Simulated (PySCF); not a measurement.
# C5H8BF3: results and run times by method

C5H8BF3 (SMILES FC(F)(F)C1CBCC1) has 17 atoms, and is taken here as neutral and with spin multiplicity 1. An NMR calculation at the PBE0/pcSseg-1 level (193 basis functions) took 28 s in PySCF, on 1 thread of an Intel Xeon Platinum 8559C (Emerald Rapids).

Neighbour distances include: C–F 1.34 to 1.35 Å, C–C 1.51 to 1.54 Å, B–C 1.57 Å, C–H 1.09 to 1.10 Å. NMR calculations with field gradients, computed with PySCF 2.14.0 (with in-house routines). Settings: density fitting. Each run used 1 thread of an Intel Xeon Platinum 8559C (Emerald Rapids).

| Method | Basis | Mean C shielding (ppm) | Mean H shielding (ppm) | HOMO–LUMO gap (eV) | Wall time | Notes |
| --- | --- | --- | --- | --- | --- | --- |
| BP86 | STO-3G (53 functions) | 184.2 | 30.60 | 3.92 | 9.4 s | also a triplet excitation |
| PBE0 | pcSseg-1 (193 functions) | 129.4 | 29.00 | 7.78 | 28 s |  |

No ratio is drawn from the two times, since the runs differ in settings.

Times are wall-clock times, each measured once on a shared host, where other jobs can slow it. Results belong to these settings; their convergence is not shown here.
